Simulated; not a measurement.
GeSiH4Cl2: results and run times by method

GeSiH4Cl2 has 8 atoms, and is taken here as neutral and with spin multiplicity 1. A run at the CCSD(T)/def2-TZVPP level (230 basis functions) took 2.3 min, on 4 threads of an Arm Neoverse V1.

Neighbour distances: Ge–Cl 2.21 to 2.41 Å, Si–Cl 2.37 Å, Ge–H 1.70 Å, Si–H 1.48 to 1.75 Å. The geometry comes from a search for a transition state. Single points, run with an electronic-structure code. Each run used 4 threads of an Arm Neoverse V1.

Method     Basis                       Energy (hartree)  Correlation energy (hartree)  HOMO–LUMO gap (eV)  Wall time  Notes
LDA        def2-TZVPP (230 functions)  −3282.05797       –                             –                   1.4 s
PBE-D4     def2-TZVPP (230 functions)  −3288.54311       –                             –                   2.2 s
B97M-V     def2-TZVPP (230 functions)  −3288.67525       –                             –                   11 s
r²SCAN-D4  def2-TZVPP (230 functions)  −3289.28178       –                             –                   5.5 s
HF         STO-3G (49 functions)       −3248.84195       –                             –                   0.20 s
B3LYP-D4   def2-TZVPP (230 functions)  −3289.49286       –                             –                   3.5 s
PBE0-D4    def2-TZVPP (230 functions)  −3288.69442       –                             5.29                3.9 s
ωB97M-V    def2-TZVPP (230 functions)  −3289.18392       –                             –                   12 s
B2PLYP     def2-TZVPP (230 functions)  −3288.61967       –                             –                   6.5 s      24 frozen orbitals
MP2        def2-QZVPP (419 functions)  −3286.84781       −1.08539                      –                   23 s       24 frozen orbitals
RPA@PBE    def2-TZVPP (230 functions)  −3286.90648       −1.29604                      –                   5.0 s      24 frozen orbitals
CCSD(T)    def2-TZVPP (230 functions)  −3286.54341       −0.85790                      –                   2.3 min    24 frozen orbitals

At the same numerical settings on the same kind of machine, B2PLYP/def2-TZVPP took about 3.0 times as long as PBE-D4/def2-TZVPP, RPA@PBE/def2-TZVPP about 2.3 times and CCSD(T)/def2-TZVPP about 63 times. No ratio to PBE-D4/def2-TZVPP is drawn for MP2/def2-QZVPP, since the runs differ in settings.

The CCSD(T)/def2-TZVPP run was launched with:
    dft run in.yaml --threads 4 --pin off --events-out ev --progress --plain --max-ram 9574MiB

Times are wall-clock times, each measured once on a shared host, where other jobs can slow it. The program was a development build of December 2026, and later builds may differ in speed. Unless noted, its times include a search for a lower state from other starts. Results belong to these settings; their convergence is not shown here.
